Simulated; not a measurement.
# The cost of calculations on In2H4F2

In2H4F2 (SMILES [F+]=[InH-][InH2-][FH+]) has 8 atoms, and is taken here as neutral and with spin multiplicity 1. A run at the CCSD(T)/def2-SVP level (100 basis functions) needed 6.9 s, on 2 threads of an AMD EPYC 9R45 (Zen 5). Every run below took under ten seconds.

Neighbour distances: In–In 2.83 Å, In–F 2.16 to 2.22 Å, In–H 1.72 to 1.74 Å, F–H 1.09 Å. Single points, run with an electronic-structure code. Settings: core potential. Each run used 2 threads of an AMD EPYC 9R45 (Zen 5).
- MP2 (def2-TZVPP, 218 functions; 10 frozen orbitals): 3.3 s; energy −580.87208 hartree, correlation energy −1.11690 hartree
- CCSD(T) (def2-SVP, 100 functions; 10 frozen orbitals): 6.9 s; energy −580.11220 hartree, correlation energy −0.62342 hartree

No ratio is drawn from the two times, since the runs differ in settings.

The CCSD(T)/def2-SVP run was launched with `dft run input.yaml --threads 2 --pin off --max-ram 5220MiB --events-out events.jsonl --progress --plain --runs-dir runs`.

Each time is the wall time of a single run on a host shared with other jobs, which makes it rough. The program was a development build of December 2026, and later builds may differ in speed. Unless noted, its times include a search for a lower state from other starts. Results belong to these settings; their convergence is not shown here.
